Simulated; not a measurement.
# The cost of calculations on BPH2

BPH2 has 4 atoms, and is taken here with a charge of +1 and with spin multiplicity 4, which need not be its ground state. A run at the CCSDT(Q)/cc-pVDZ level (42 basis functions) finished in 31 s, on 1 thread of an Intel Xeon at 2.5 GHz.

Neighbour distances: B–P 1.89 Å, B–H 1.20 Å. Single points, run with an electronic-structure code. Each run used 1 thread of an Intel Xeon at 2.5 GHz.

| Method | Basis | Energy (hartree) | Correlation energy (hartree) | Wall time | Notes |
| --- | --- | --- | --- | --- | --- |
| PBE | cc-pVDZ (42 functions) | −366.72033 | – | 5.0 s | unrestricted |
| B97M-V | cc-pVDZ (42 functions) | −366.84653 | – | 7.5 s | unrestricted |
| r²SCAN | cc-pVDZ (42 functions) | −366.88240 | – | 5.5 s | unrestricted; also forces |
| HF | cc-pVDZ (42 functions) | −366.19054 | – | 1.8 s | unrestricted |
| B3LYP | cc-pVDZ (42 functions) | −366.94845 | – | 3.6 s | unrestricted |
| BHLYP | cc-pVDZ (42 functions) | −366.91854 | – | 3.6 s | unrestricted |
| ωB97M-V | cc-pVDZ (42 functions) | −366.88079 | – | 11 s | unrestricted; also forces |
| B2PLYP | cc-pVDZ (42 functions) | −366.76528 | – | 3.5 s | 6 frozen orbitals; unrestricted |
| MP2 | cc-pVDZ (42 functions) | −366.32584 | −0.13531 | 1.4 s | 6 frozen orbitals; unrestricted |
| RPA@PBE | cc-pVDZ (42 functions) | −366.46360 | −0.29719 | 8.0 s | 6 frozen orbitals; unrestricted |
| SC-NEVPT2(7,8) | STO-3G (16 functions) | −362.20187 | – | 21 s | frozen core; restricted open-shell |
| CCSD | cc-pVDZ (42 functions) | −366.36075 | −0.17021 | 4.6 s | 6 frozen orbitals; unrestricted |
| CCSD(T) | cc-pVDZ (42 functions) | −366.36545 | −0.17491 | 11 s | 6 frozen orbitals; unrestricted; also forces |
| CCSDT(Q) | cc-pVDZ (42 functions) | −366.36686 | −0.17632 | 31 s | 6 frozen orbitals; unrestricted |

No ratio to PBE/cc-pVDZ is drawn for the higher levels, because of different settings or searches for a lower state. CCSDT(Q)/cc-pVDZ lies 1.41 millihartree below CCSD(T)/cc-pVDZ. A busy host probably lengthened several of these runs.

The CCSDT(Q)/cc-pVDZ run was launched with `dft run in.yaml --threads 1 --pin off --events-out ev --progress --plain --max-ram 2393MiB`.

Each time is the wall time of a single run on a shared host, where other jobs can slow it. The program was a development build of December 2026, and later builds may differ in speed. Unless noted, its times include a search for a lower state from other starts. The results hold for the settings shown, and need not be converged.
